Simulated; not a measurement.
# What LDA and CCSD(T) cost for C5H14Si

C5H14Si has 20 atoms, and is taken here as neutral and with spin multiplicity 1. A run at the CCSD(T)/def2-SVP level (158 basis functions) finished in 9.0 s, on one NVIDIA H100 GPU and 2 threads of an AMD EPYC 7R13 (Zen 3), building on an earlier run.

Neighbour distances: Si–C 1.90 to 1.91 Å, C–C 1.54 Å, C–H 1.11 Å. Single points, run with an electronic-structure code. Settings: no search from other starts.

| Method | Basis | Energy (hartree) | Correlation energy (hartree) | HOMO–LUMO gap (eV) | Wall time | Hardware | Notes |
| --- | --- | --- | --- | --- | --- | --- | --- |
| LDA | def2-TZVP (276 functions) | −485.49250 | – | 6.50 | 7.5 s | 1 × NVIDIA H100 + 2 threads, AMD EPYC 7R13 (Zen 3) | started from an earlier run |
| revPBE-D4 | def2-TZVP (276 functions) | −488.49835 | – | 6.64 | 10 s | 1 × NVIDIA H100 + 2 threads, AMD EPYC 7R13 (Zen 3) | started from an earlier run |
| r²SCAN-D4 | def2-TZVP (276 functions) | −488.42623 | – | 7.55 | 6.0 s | 1 × NVIDIA H100 + 2 threads, AMD EPYC 7R13 (Zen 3) | started from an earlier run |
| HF | 6-31G (86 functions) | −486.32402 | – | 16.12 | 11 s | 1 × NVIDIA H100 + 2 threads, AMD EPYC 7R13 (Zen 3) |  |
| B3LYP-D4 | 6-31G (86 functions) | −488.45229 | – | 9.33 | 8.0 s | 1 × NVIDIA H100 + 2 threads, AMD EPYC 7R13 (Zen 3) |  |
| PBE0-D4 | def2-TZVP (276 functions) | −488.21695 | – | 8.62 | 7.5 s | 1 × NVIDIA H100 + 2 threads, AMD EPYC 7R13 (Zen 3) | started from an earlier run |
| ωB97M-V | def2-TZVP (276 functions) | −488.42354 | – | 12.20 | 14 s | 1 × NVIDIA H100 + 2 threads, AMD EPYC 7R13 (Zen 3) | started from an earlier run |
| B2PLYP | def2-TZVP (276 functions) | −488.24282 | – | – | 8.0 s | 4 threads, Arm Neoverse V1 | 10 frozen orbitals; started from an earlier run |
| MP2 | def2-TZVP (276 functions) | −487.52732 | −0.98454 | – | 8.0 s | 1 × NVIDIA H100 + 2 threads, AMD EPYC 7R13 (Zen 3) | 10 frozen orbitals; started from an earlier run |
| RPA@PBE | def2-TZVP (276 functions) | −488.17716 | −1.69393 | – | 11 s | 1 × NVIDIA H100 + 2 threads, AMD EPYC 7R13 (Zen 3) | 10 frozen orbitals; started from an earlier run |
| CCSD(T) | def2-SVP (158 functions) | −487.18005 | −0.95053 | – | 9.0 s | 1 × NVIDIA H100 + 2 threads, AMD EPYC 7R13 (Zen 3) | 10 frozen orbitals; started from an earlier run |

No ratio to LDA/def2-TZVP is drawn for the higher levels, because of different hardware or settings or a start from an earlier run.

The CCSD(T)/def2-SVP run was launched with `dft run in.yaml --threads 2 --pin off --events-out ev --progress --plain --max-ram 32768MiB --backend cuda --devices 0, --max-vram 18GiB`.

Each time is the wall time of a single run on a shared host, where other jobs can slow it. Other jobs may have used the GPU too. The times of the program are those of a development build of December 2026. Results belong to these settings; their convergence is not shown here.
